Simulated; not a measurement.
C3H2P: results and run times by method

C3H2P (SMILES [C]=C1C[P-]1) has 6 atoms, and is taken here with a charge of −1 and with spin multiplicity 1. A run at the r²SCAN-D4/def2-SVPD level (100 basis functions) needed 3.9 s, on 1 thread of an Intel Xeon at 2.5 GHz (Skylake/Cascade Lake).

Neighbour distances: C–P 1.84 to 1.91 Å, C–C 1.26 to 1.47 Å, C–H 1.09 Å. Single points, run with an electronic-structure code. Each one ran with 1 thread of an Intel Xeon at 2.5 GHz (Skylake/Cascade Lake).

Method     Basis                      Energy (hartree)  Wall time  Notes
r²SCAN-D4  def2-SVPD (100 functions)  −456.45008        3.9 s      no search from other starts
HF         STO-3G (26 functions)      −449.92819        0.39 s

No cost ratio is given, since the runs differ in settings.

The r²SCAN-D4/def2-SVPD run was launched with:
    dft run input.yaml --threads 1 --pin off --max-ram 2610MiB --events-out events.jsonl --progress --plain --runs-dir runs

Each time is the wall time of a single run on a shared host, where other jobs can slow it. The times of the program are those of a development build of December 2026. Unless noted, its times include a search for a lower state from other starts. Results belong to these settings; their convergence is not shown here.
